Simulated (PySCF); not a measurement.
# Timings for TaNH7: PBE, B3LYP and more

TaNH7 has 9 atoms, and is taken here as neutral and with spin multiplicity 2. A run at the B3LYP level (81 basis functions) needed 7.5 s in PySCF, on 2 threads of an Arm Neoverse V1, building on an earlier run. Every run below took under a minute.

Neighbour distances: Ta–N 2.31 Å, Ta–H 1.78 to 1.81 Å, N–H 1.03 Å. Single points with forces, computed with PySCF 2.14.0. Settings: Ta def2-SVP with ECP60, H def2-SVP, N def2-SVP (81 functions); unrestricted; density fitting; started from an earlier run. Each one ran with 2 threads of an Arm Neoverse V1.

| Method | Energy (hartree) | Dipole (D) | Wall time |
| --- | --- | --- | --- |
| PBE | −115.77048 | 5.62 | 9.0 s |
| HF | −114.77309 | 5.85 | 1.5 s |
| B3LYP | −115.85842 | 5.66 | 7.5 s |
| CAM-B3LYP | −115.74380 | 5.74 | 10 s |

No ratio to PBE is drawn for B3LYP or CAM-B3LYP, because of a start from an earlier run.

The B3LYP run was launched with `OMP_NUM_THREADS=2 python run.py`.

Each time is the wall time of a single run on a host shared with other jobs, which makes it rough. Results belong to these settings; their convergence is not shown here.
